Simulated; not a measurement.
# The cost of calculations on BGeSiH

BGeSiH has 4 atoms, and is taken here as neutral and with spin multiplicity 1. A run at the CCSDT(Q)/cc-pVDZ level (64 basis functions) finished in 73 s, on 1 thread of an Arm Neoverse V2. Every run below took under five minutes.

Neighbour distances: Ge–Si 2.53 Å, B–Ge 1.82 Å, B–Si 1.87 Å, Ge–H 1.53 Å. Single points, run with an electronic-structure code.

| Method | Basis | Energy (hartree) | Correlation energy (hartree) | Wall time | Hardware | Notes |
| --- | --- | --- | --- | --- | --- | --- |
| PBE | cc-pVDZ (64 functions) | −2391.28595 | – | 2.1 s | 1 thread, Arm Neoverse V2 | unrestricted |
| r²SCAN | cc-pVDZ (64 functions) | −2391.72605 | – | 8.0 s | 1 thread, Arm Neoverse V2 | unrestricted |
| HF | cc-pVDZ (64 functions) | −2389.38291 | – | 4.5 s | 1 thread, Arm Neoverse V2 | unrestricted |
| B3LYP | cc-pVDZ (64 functions) | −2391.84538 | – | 3.2 s | 1 thread, Arm Neoverse V2 | unrestricted |
| PBE0 | cc-pVDZ (64 functions) | −2391.36268 | – | 3.5 s | 1 thread, Arm Neoverse V2 | unrestricted |
| ωB97M-V | cc-pVDZ (64 functions) | −2391.63495 | – | 14 s | 1 thread, Arm Neoverse V2 | unrestricted |
| B2PLYP | cc-pVDZ (64 functions) | −2391.20928 | – | 8.0 s | 1 thread, Arm Neoverse V2 | 20 frozen orbitals; unrestricted |
| MP2 | def2-SVP (69 functions) | −2389.27213 | −0.23720 | 4.9 s | 1 thread, Arm Neoverse V2 | 20 frozen orbitals; unrestricted |
| RPA@PBE | cc-pVDZ (64 functions) | −2389.79673 | −0.45138 | 4.1 s | 1 thread, Arm Neoverse V2 | 20 frozen orbitals; unrestricted |
| MRCISD+Q(8,8) | cc-pVDZ (64 functions) | −2389.68087 | – | 10 s | 1 thread, Arm Neoverse V2 | frozen core |
| CCSD(T) | cc-pVDZ (64 functions) | −2389.68100 | −0.29809 | 22 s | 1 thread, Arm Neoverse V2 | 20 frozen orbitals; unrestricted |
| CCSD(T) | cc-pVTZ (121 functions) | −2389.81712 | −0.34910 | 14 s | 1 × NVIDIA H100 + 2 threads, AMD EPYC 7R13 (Zen 3) | 20 frozen orbitals; unrestricted |
| CCSDT(Q) | cc-pVDZ (64 functions) | −2389.68598 | −0.30307 | 73 s | 1 thread, Arm Neoverse V2 | 20 frozen orbitals; unrestricted |

No ratio to PBE/cc-pVDZ is drawn for the higher levels, because of different hardware or settings or searches for a lower state. ⟨S²⟩ of the unrestricted determinant reaches 0.52, against 0.00 for a pure spin state. CCSDT(Q)/cc-pVDZ lies 4.98 millihartree below CCSD(T)/cc-pVDZ. The T1 diagnostic reaches 0.089, so coupled cluster is less dependable here than usual.

The CCSDT(Q)/cc-pVDZ run was launched with `dft run in.yaml --threads 1 --pin off --events-out ev --progress --plain --max-ram 2393MiB`.

Times are wall-clock times, each measured once on a shared host, where other jobs can slow it. Other jobs may have used the GPU too. The times of the program are those of a development build of December 2026. Unless noted, its times include a search for a lower state from other starts. Results belong to these settings; their convergence is not shown here.
